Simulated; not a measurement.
# The cost of calculations on C2H6ClNSi

C2H6ClNSi has 11 atoms, and is taken here with a charge of +1 and with spin multiplicity 2. A run at the BHLYP-D3(BJ)-ATM/def2-TZVP level (203 basis functions) took 36 s, on 4 threads of an Arm Neoverse V2. Every run below took under five minutes.

Neighbour distances include: C–Cl 1.79 Å, Si–C 1.90 Å, C–N 1.26 Å, C–C 1.49 Å. Single point with forces, computed with an electronic-structure code. Settings: def2-TZVP (203 functions); unrestricted. BHLYP-D3(BJ)-ATM took 36 s on 4 threads of an Arm Neoverse V2. Result: energy −883.87109 hartree.

Another geometry was used too. Neighbour distances include: C–Cl 1.81 Å, Si–C 1.95 Å, C–N 1.29 Å, C–C 1.45 Å. The geometry need not be a minimum. Single point, computed with an electronic-structure code. Settings: aug-pcseg-2 (376 functions); unrestricted. B97M-V took 2.1 min on 4 threads of an Arm Neoverse V2. Result: energy −883.74119 hartree.

The BHLYP-D3(BJ)-ATM/def2-TZVP run was launched with `dft run in.yaml --threads 4 --pin off --events-out ev --progress --plain --max-ram 10444MiB`.

Times are wall-clock times, each measured once on a shared host, where other jobs can slow it. The times of the program are those of a development build of December 2026. Unless noted, its times include a search for a lower state from other starts. The results hold for the settings shown, and need not be converged.
